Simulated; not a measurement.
# Timings for B31SnN32: PBE and HSE06

The system is a supercell of composition B31SnN32. A run at the HSE06 level (64 atoms, 1×1×1 shifted k mesh) finished in 29 s, on one NVIDIA GB300 GPU and 8 threads of an Arm Neoverse V2.

Cell: 64 atoms, edges of 7.212 Å, angles of 90°, 5.86 Å³ per atom. Single point with forces, populations and analysis of states, run with an electronic-structure code. Settings: plane waves to 420 eV with PAW; a 1×1×1 shifted k mesh; spin-polarised; symmetry off. HSE06 took 29 s on one NVIDIA GB300 GPU and 8 threads of an Arm Neoverse V2. Result: gap 1.07 eV, largest force 0.303 eV/Å, net moment 1.00 μB.

At one k point in this cell, the results of HSE06 may be off.

Another structure of this composition, at the start: 64 atoms, edges of 8.224, 9.628 and 9.628 Å, angles of 62.7°, 67.7° and 67.7°, 9.48 Å³ per atom. Relaxation of the atoms, computed with an electronic-structure code. Further output: populations. Settings: plane waves to 420 eV with PAW; a 2×2×2 k mesh; spin-polarised. PBE took 16 min on 4 threads of an Arm Neoverse N1. Result: gap 0.55 eV, net moment 1.00 μB.

The HSE06 run was launched with `dft run in.yaml --threads 8 --pin off --max-ram 118750MiB --runs-dir r --events-out ev --progress --plain --backend cuda --devices 0,`.

Each time is the wall time of a single run on a shared host, where other jobs can slow it. Other jobs may have used the GPU too. The times of the program are those of a development build of December 2026. With spin, its times can include a search for a lower state. Gaps lie between the cell's highest filled and lowest empty level on the k mesh. The 1×1×1 mesh is coarse, and a denser one would cost more. Some runs may not have reached the lowest state. Results belong to these settings; their convergence is not shown here.
